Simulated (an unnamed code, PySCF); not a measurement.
# C4H11P at 4 levels of theory: results, times and hardware

C4H11P (SMILES CPC(C)C) has 16 atoms, and is taken here as neutral and with spin multiplicity 1. A run at the CCSD(T)/def2-SVP level (129 basis functions) finished in 70 s in the unnamed code, on 2 threads of an AMD EPYC (Zen 3).

Neighbour distances: C–P 1.86 to 1.88 Å, C–C 1.53 Å, P–H 1.43 Å, C–H 1.10 to 1.11 Å. Single points, computed with the unnamed code. Each one ran with 2 threads of an AMD EPYC (Zen 3).

| Method | Basis | Energy (hartree) | Correlation energy (hartree) | Wall time | Notes |
| --- | --- | --- | --- | --- | --- |
| MP2 | def2-TZVPP (320 functions) | −499.55459 | −0.87246 | 38 s | 9 frozen orbitals |
| CCSD(T) | def2-SVP (129 functions) | −499.20030 | −0.80866 | 70 s | 9 frozen orbitals |

No ratio is drawn from the two times, since the runs differ in settings.

Another geometry was used too. Neighbour distances: C–P 1.85 to 1.87 Å, C–C 1.52 to 1.53 Å, P–H 1.43 Å, C–H 1.10 to 1.11 Å. NMR calculation, run with PySCF 2.14.0 (with in-house routines). Settings: pcSseg-1 (147 functions); density fitting; PBE0 on 1 thread of an Arm Neoverse N1. Result: mean C shielding 164.7 ppm, mean H shielding 29.98 ppm, HOMO–LUMO gap 7.61 eV.

Another geometry was used too. Neighbour distances: C–P 1.85 to 1.88 Å, C–C 1.53 Å, P–H 1.40 Å, C–H 1.09 to 1.10 Å. Single point, run with the unnamed code. Settings: def2-SVP (129 functions); no search from other starts. r²SCAN-D4 took 6.0 s on 2 threads of an AMD EPYC (Zen 3). Result: energy −500.04580 hartree.

The CCSD(T)/def2-SVP run was launched with `dft run input.yaml --threads 2 --pin off --max-ram 4350MiB --events-out events.jsonl --progress --plain --runs-dir runs`.

Times are wall-clock times, each measured once on a shared host, where other jobs can slow it. The times of the unnamed code are those of a development build of December 2026. Unless noted, its times include a search for a lower state from other starts. The results hold for the settings shown, and need not be converged.
